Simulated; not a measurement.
# How long does CCSD(T) take for C7H5FO?

C7H5FO (SMILES C#CC1=CC(=O)C1CF) has 14 atoms, and is taken here as neutral and with spin multiplicity 1. A run at the CCSD(T)/def2-SVP level (151 basis functions) finished in 2.0 min, on 2 threads of an Arm Neoverse V2.

Neighbour distances: C–F 1.38 Å, C–O 1.20 Å, C–C 1.22 to 1.57 Å, C–H 1.07 to 1.10 Å. Single points, computed with an electronic-structure code. Each one ran with 2 threads of an Arm Neoverse V2.

| Method | Basis | Energy (hartree) | Correlation energy (hartree) | Wall time | Notes |
| --- | --- | --- | --- | --- | --- |
| MP2 | def2-TZVPP (349 functions) | −443.89653 | −1.55935 | 28 s | 9 frozen orbitals |
| CCSD(T) | def2-SVP (151 functions) | −443.17782 | −1.35442 | 2.0 min | 9 frozen orbitals |

No cost ratio is given, since the runs differ in settings.

Another geometry was used too. Neighbour distances: C–F 1.37 Å, C–O 1.20 Å, C–C 1.20 to 1.56 Å, C–H 1.05 to 1.10 Å. Single point, run with an electronic-structure code. Settings: def2-SVP (151 functions); no search from other starts. r²SCAN-D4 took 4.5 s on 2 threads of an Arm Neoverse V2. Result: energy −444.11875 hartree, HOMO–LUMO gap 2.98 eV.

The CCSD(T)/def2-SVP run was launched with `dft run input.yaml --threads 2 --pin off --max-ram 5220MiB --events-out events.jsonl --progress --plain --runs-dir runs`.

Times are wall-clock times, each measured once on a shared host, where other jobs can slow it. The program was a development build of December 2026, and later builds may differ in speed. Unless noted, its times include a search for a lower state from other starts. The results hold for the settings shown, and need not be converged.
